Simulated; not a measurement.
# The cost of calculations on Ga26As27H

The system is a supercell of composition Ga26As27H. A run at the HSE06 level (54 atoms, 1×1×1 shifted k mesh) finished in 60 s, on one NVIDIA H100 GPU and 2 threads of an AMD EPYC 7R13 (Zen 3), building on an earlier run. Every run below took under five minutes.

Cell: 54 atoms, edges of 12.017 Å, angles of 60°, 22.72 Å³ per atom. Single points with forces, run with an electronic-structure code. Settings: no spin polarisation. Each one ran with one NVIDIA H100 GPU and 2 threads of an AMD EPYC 7R13 (Zen 3).

| Method | Basis | k mesh | Gap (eV) | Largest force (eV/Å) | Wall time | Notes |
| --- | --- | --- | --- | --- | --- | --- |
| r²SCAN | PAW (an earlier set), 500 eV | 2×2×2 shifted | none | 0.387 | 9.2 s |  |
| HSE06 | PAW (an earlier set), 420 eV | 1×1×1 shifted | – | 0.550 | 60 s | started from an earlier run; also populations and analysis of states |

No ratio is drawn from the two times, since the runs differ in settings. At one k point in this cell, the results of HSE06 may be off.

Each time is the wall time of a single run on a shared host, where other jobs can slow it. Other jobs may have used the GPU too. The times of the program are those of a development build of December 2026. Results belong to these settings; their convergence is not shown here.
